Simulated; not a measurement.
# Timings for GeN2H3O: PBE, RPA@PBE and more

GeN2H3O (SMILES N#[O+].[NH2][GeH]) has 7 atoms, and is taken here with a charge of +1 and with spin multiplicity 1. A run at the RPA@PBE/def2-TZVPD level (195 basis functions) finished in 2.4 min, on 1 thread of an Intel Xeon at 2.5 GHz (Skylake/Cascade Lake). Every run below took under five minutes.

Neighbour distances: Ge–N 1.82 Å, N–O 1.06 Å, Ge–H 1.60 Å, N–H 1.01 Å. No bond of normal length joins GeNH3 and NO, which come within 2.67 Å. Single points, run with an electronic-structure code. Settings: def2-TZVPD (195 functions). Each run used 1 thread of an Intel Xeon at 2.5 GHz (Skylake/Cascade Lake).

| Method | Energy (hartree) | Correlation energy (hartree) | Wall time | Notes |
| --- | --- | --- | --- | --- |
| BLYP-D3(BJ)-ATM | −2263.27059 | – | 46 s |  |
| PBE-D4 | −2262.71468 | – | 37 s |  |
| LC-ωPBE | −2262.78771 | – | 34 s |  |
| ωB97M-V | −2263.02566 | – | 1.9 min |  |
| ωB97X-V | −2262.93753 | – | 97 s |  |
| RPA@PBE | −2261.84971 | −1.38852 | 2.4 min | 12 frozen orbitals |

No ratio to PBE-D4 is drawn for the higher levels, because of searches for a lower state.

The RPA@PBE run was launched with `dft run job.yaml --threads 1 --pin off --max-ram 2610MiB --events-out events.jsonl --progress --plain --runs-dir runs`.

Times are wall-clock times, each measured once on a shared host, where other jobs can slow it. The times of the program are those of a development build of December 2026. Unless noted, its times include a search for a lower state from other starts. The results hold for the settings shown, and need not be converged.
